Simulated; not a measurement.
# What HF and r²SCAN cost for C2H10N2Si2

C2H10N2Si2 (SMILES C1NC[SiH2]N[SiH2]1) has 16 atoms, and is taken here as neutral and with spin multiplicity 1. A run at the r²SCAN-D4/def2-SVP level (142 basis functions) finished in 1.8 s, on 4 threads of an Arm Neoverse V2. Every run below took under ten seconds.

Neighbour distances include: Si–N 1.73 Å, Si–C 1.91 Å, C–N 1.46 Å, Si–H 1.47 Å. Single points, run with an electronic-structure code. Each run used 4 threads of an Arm Neoverse V2.

| Method | Basis | Energy (hartree) | Wall time | Notes |
| --- | --- | --- | --- | --- |
| r²SCAN-D4 | def2-SVP (142 functions) | −770.26229 | 1.8 s | no search from other starts |
| HF | STO-3G (48 functions) | −759.38542 | 0.16 s |  |

No cost ratio is given, since the runs differ in settings.

The r²SCAN-D4/def2-SVP run was launched with `dft run input.yaml --threads 4 --pin off --max-ram 7830MiB --events-out events.jsonl --progress --plain --runs-dir runs`.

Each time is the wall time of a single run on a host shared with other jobs, which makes it rough. The program was a development build of December 2026, and later builds may differ in speed. Unless noted, its times include a search for a lower state from other starts. Results belong to these settings; their convergence is not shown here.
